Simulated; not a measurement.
# How long does PBE0 take for In3P2?

In3P2 has 5 atoms, and is taken here as neutral and with spin multiplicity 2. A run at the PBE0-D4/def2-TZVP level (224 basis functions) needed 15 s, on 4 threads of an Arm Neoverse V2. Every run below took under a minute.

Neighbour distances: In–In 3.46 Å, In–P 2.70 to 2.97 Å, P–P 2.05 Å. Single points, computed with an electronic-structure code. Settings: def2-TZVP (224 functions); unrestricted; no search from other starts; core potential. Each run used 4 threads of an Arm Neoverse V2.
- PBE-D4 (started from an earlier run): 4.9 s; energy −1252.95886 hartree
- r²SCAN-D4 (started from an earlier run): 13 s; energy −1253.39549 hartree
- PBE0-D4: 15 s; energy −1252.98607 hartree

No ratio to PBE-D4 is drawn for r²SCAN-D4 or PBE0-D4, because of different settings or a start from an earlier run.

The PBE0-D4 run was launched with `dft run in.yaml --threads 4 --pin off --events-out ev --progress --plain --max-ram 4787MiB`.

Each time is the wall time of a single run on a host shared with other jobs, which makes it rough. The program was a development build of December 2026, and later builds may differ in speed. The results hold for the settings shown, and need not be converged.
